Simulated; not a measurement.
# The cost of calculations on C2H9GaN2

C2H9GaN2 has 14 atoms, and is taken here as neutral and with spin multiplicity 1. A run at the r²SCAN-D4/def2-SVP level (133 basis functions) finished in 5.4 s, on 2 threads of an AMD EPYC (Zen 3).

Neighbour distances include: Ga–N 2.17 Å, Ga–C 2.00 to 2.06 Å, C–N 1.47 to 1.52 Å, Ga–H 1.57 Å. Single points, computed with an electronic-structure code. Each one ran with 2 threads of an AMD EPYC (Zen 3).
- r²SCAN-D4 (def2-SVP, 133 functions; no search from other starts): 5.4 s; energy −2115.43734 hartree, HOMO–LUMO gap 4.97 eV
- HF (STO-3G, 47 functions): 0.88 s; energy −2088.36934 hartree

No cost ratio is given, since the runs differ in settings.

The r²SCAN-D4/def2-SVP run was launched with `dft run input.yaml --threads 2 --pin off --max-ram 5220MiB --events-out events.jsonl --progress --plain --runs-dir runs`.

Each time is the wall time of a single run on a shared host, where other jobs can slow it. The program was a development build of December 2026, and later builds may differ in speed. Unless noted, its times include a search for a lower state from other starts. Results belong to these settings; their convergence is not shown here.
